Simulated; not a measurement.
# What HF and r²SCAN cost for AlSi2H4F

AlSi2H4F (SMILES [F][AlH][Si][SiH3]) has 8 atoms, and is taken here as neutral and with spin multiplicity 1. A run at the r²SCAN-D4/def2-SVP level (88 basis functions) took 4.5 s, on 1 thread of an Intel Xeon at 2.5 GHz (Skylake/Cascade Lake). Every run below took under ten seconds.

Neighbour distances include: Si–Si 2.34 Å, Al–Si 2.41 Å, Al–F 1.67 Å, Si–H 1.47 Å. Single points, computed with an electronic-structure code. Each one ran with 1 thread of an Intel Xeon at 2.5 GHz (Skylake/Cascade Lake).

| Method | Basis | Energy (hartree) | HOMO–LUMO gap (eV) | Wall time | Notes |
| --- | --- | --- | --- | --- | --- |
| r²SCAN-D4 | def2-SVP (88 functions) | −923.18535 | 1.19 | 4.5 s | no search from other starts |
| HF | STO-3G (36 functions) | −910.54003 | – | 0.51 s |  |

No ratio is drawn from the two times, since the runs differ in settings.

The r²SCAN-D4/def2-SVP run was launched with `dft run input.yaml --threads 1 --pin off --max-ram 2610MiB --events-out events.jsonl --progress --plain --runs-dir runs`.

Each time is the wall time of a single run on a host shared with other jobs, which makes it rough. The program was a development build of December 2026, and later builds may differ in speed. Unless noted, its times include a search for a lower state from other starts. The results hold for the settings shown, and need not be converged.
